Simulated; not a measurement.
# C4H9NO2 at 2 levels of theory: results, times and hardware

C4H9NO2 (SMILES COC1(N)COC1) has 16 atoms, and is taken here as neutral and with spin multiplicity 1. A run at the r²SCAN-D4/def2-SVP level (143 basis functions) finished in 1.8 s, on 2 threads of an Intel Xeon Platinum 8488C (Sapphire Rapids). Every run below took under ten seconds.

Neighbour distances include: C–O 1.41 to 1.43 Å, C–N 1.43 Å, C–C 1.54 Å, N–H 1.01 Å. Single points, computed with an electronic-structure code. Hardware for each run: 2 threads of an Intel Xeon Platinum 8488C (Sapphire Rapids).

| Method | Basis | Energy (hartree) | HOMO–LUMO gap (eV) | Wall time | Notes |
| --- | --- | --- | --- | --- | --- |
| r²SCAN-D4 | def2-SVP (143 functions) | −362.50781 | 6.74 | 1.8 s | no search from other starts |
| HF | STO-3G (44 functions) | −356.26084 | – | 0.30 s |  |

No ratio is drawn from the two times, since the runs differ in settings.

The r²SCAN-D4/def2-SVP run was launched with `dft run input.yaml --threads 2 --pin off --max-ram 5220MiB --events-out events.jsonl --progress --plain --runs-dir runs`.

Times are wall-clock times, each measured once on a shared host, where other jobs can slow it. The times of the program are those of a development build of December 2026. Unless noted, its times include a search for a lower state from other starts. Results belong to these settings; their convergence is not shown here.
